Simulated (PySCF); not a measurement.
# C13H16O: results and run times by method

C13H16O (SMILES CC(C)(C)C(=O)C=Cc1ccccc1) has 30 atoms, and is taken here as neutral and with spin multiplicity 1. An NMR calculation at the PBE0/pcSseg-1 level (318 basis functions) finished in 73 s in PySCF, on 2 threads of an Intel Xeon Platinum 8488C (Sapphire Rapids).

Neighbour distances: C–O 1.21 Å, C–C 1.35 to 1.53 Å, C–H 1.09 to 1.10 Å. NMR calculations, run with PySCF 2.14.0 (with in-house routines). Settings: pcSseg-1 (318 functions); density fitting. Hardware for each run: 2 threads of an Intel Xeon Platinum 8488C (Sapphire Rapids).
- PBE0 (also field gradients and a triplet excitation): 73 s; mean C shielding 75.2 ppm, mean H shielding 27.28 ppm, HOMO–LUMO gap 4.80 eV
- ωB97X-D: 80 s; mean C shielding 74.5 ppm, mean H shielding 27.38 ppm, HOMO–LUMO gap 8.15 eV

No cost ratio is given, since the runs differ in settings.

Times are wall-clock times, each measured once on a host shared with other jobs, which makes it rough. Results belong to these settings; their convergence is not shown here.
